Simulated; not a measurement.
Timings for AlSiNH8O3: r²SCAN, CCSD(T) and more

AlSiNH8O3 (SMILES [NH3+][Al-]([OH])([OH])[O][SiH3]) has 14 atoms, and is taken here as neutral and with spin multiplicity 1. A run at the CCSD(T)/def2-SVP level (132 basis functions) needed 35 s, on 2 threads of an Arm Neoverse V1. Every run below took under a minute.

Neighbour distances include: Si–O 1.63 Å, Al–O 1.72 to 1.73 Å, Al–N 2.01 Å, Si–H 1.50 Å. Single points, run with an electronic-structure code. Each run used 2 threads of an Arm Neoverse V1.

Method   Basis                       Energy (hartree)  Correlation energy (hartree)  HOMO–LUMO gap (eV)  Dipole (D)  Wall time  Notes
PBE0     def2-SVPD (201 functions)   −816.51212        –                             7.32                3.57        17 s       also forces
MP2      def2-TZVPP (320 functions)  −816.13527        −1.15805                      –                   –           17 s       14 frozen orbitals
CCSD(T)  def2-SVP (132 functions)    −815.40024        −0.97585                      –                   –           35 s       14 frozen orbitals

No ratio to PBE0/def2-SVPD is drawn for MP2/def2-TZVPP or CCSD(T)/def2-SVP, since the runs differ in settings.

Another geometry was used too. Neighbour distances include: Si–O 1.60 Å, Al–O 1.66 to 1.71 Å, Al–N 2.05 Å, Si–H 1.47 Å. Single point, run with an electronic-structure code. Settings: def2-SVP (132 functions); no search from other starts. r²SCAN-D4 took 3.3 s on 2 threads of an Arm Neoverse V1. Result: energy −816.81648 hartree, HOMO–LUMO gap 6.48 eV.

The CCSD(T)/def2-SVP run was launched with:
    dft run input.yaml --threads 2 --pin off --max-ram 6090MiB --events-out events.jsonl --progress --plain --runs-dir runs

Each time is the wall time of a single run on a shared host, where other jobs can slow it. The times of the program are those of a development build of December 2026. Unless noted, its times include a search for a lower state from other starts. Results belong to these settings; their convergence is not shown here.
